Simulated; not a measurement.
# MoSe2 at 3 levels of theory: results, times and hardware

The system is a crystal of composition MoSe2. A run at the HSE06 level (3 atoms, 6×6×4 k mesh) finished in 39 s, on 2 threads of an Arm Neoverse V2.

Cell: 3 atoms, space group P-3m1, edges of 3.303, 3.303 and 6.520 Å, angles of 90°, 90° and 120°, 20.53 Å³ per atom. Single points with forces and stress, run with an electronic-structure code. Settings: a 6×6×4 k mesh; no spin polarisation.

| Method | Basis | Gap (eV) | Pressure (GPa) | Largest force (eV/Å) | Wall time | Hardware |
| --- | --- | --- | --- | --- | --- | --- |
| PBE | PAW, 420 eV | none | 2.5 | 0.249 | 1.2 s | 4 threads, Arm Neoverse N1 |
| r²SCAN | PAW, 500 eV | none | 1.3 | 0.031 | 3.2 s | 4 threads, Arm Neoverse N1 |
| HSE06 | PAW, 420 eV | none | −1.8 | 0.279 | 39 s | 2 threads, Arm Neoverse V2 |

No ratio to PBE is drawn for r²SCAN or HSE06, since the runs differ in hardware or settings.

Starting cell: 3 atoms, space group P-3m1, edges of 3.428, 3.428 and 6.380 Å, angles of 90°, 90° and 120°, 21.64 Å³ per atom. Relaxation of cell and atoms, computed with an electronic-structure code. Settings: plane waves to 500 eV with PAW; a 6×6×4 k mesh; no spin polarisation. r²SCAN took 34 s on 1 thread of an Arm Neoverse V2. Result: relaxed volume 21.57 Å³/atom, no gap.

The HSE06 run was launched with `dft run input.yaml --threads 2 --pin off --max-ram 2211MiB --backend cpu --events-out ev --progress --plain --runs-dir out`.

Times are wall-clock times, each measured once on a shared host, where other jobs can slow it. The times of the program are those of a development build of December 2026. The results hold for the settings shown, and need not be converged.
